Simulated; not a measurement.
# The cost of calculations on C2H6N2OSi2

C2H6N2OSi2 (SMILES N#C[SiH](C=O)N[SiH3]) has 13 atoms, and is taken here as neutral and with spin multiplicity 1. A run at the CCSD(T)/def2-SVP level (136 basis functions) took 16 s, on 2 threads of an Intel Xeon 6975P-C (Granite Rapids). Every run below took under a minute.

Neighbour distances include: Si–N 1.72 to 1.78 Å, Si–C 1.87 to 1.94 Å, C–O 1.22 Å, C–N 1.17 Å. Single points, run with an electronic-structure code. Hardware for each run: 2 threads of an Intel Xeon 6975P-C (Granite Rapids).

| Method | Basis | Energy (hartree) | Correlation energy (hartree) | Wall time | Notes |
| --- | --- | --- | --- | --- | --- |
| MP2 | def2-TZVPP (323 functions) | −842.19052 | −1.17279 | 11 s | 15 frozen orbitals |
| CCSD(T) | def2-SVP (136 functions) | −841.53125 | −1.03556 | 16 s | 15 frozen orbitals |

No ratio is drawn from the two times, since the runs differ in settings.

Another geometry was used too. Neighbour distances include: Si–N 1.70 to 1.77 Å, Si–C 1.87 to 1.91 Å, C–O 1.20 Å, C–N 1.15 Å. Single point, run with an electronic-structure code. Settings: def2-SVP (136 functions); no search from other starts. r²SCAN-D4 took 1.7 s on 2 threads of an Intel Xeon 6975P-C (Granite Rapids). Result: energy −842.96083 hartree, HOMO–LUMO gap 3.35 eV.

The CCSD(T)/def2-SVP run was launched with `dft run input.yaml --threads 2 --pin off --max-ram 5220MiB --events-out events.jsonl --progress --plain --runs-dir runs`.

Times are wall-clock times, each measured once on a host shared with other jobs, which makes it rough. The program was a development build of December 2026, and later builds may differ in speed. Unless noted, its times include a search for a lower state from other starts. The results hold for the settings shown, and need not be converged.
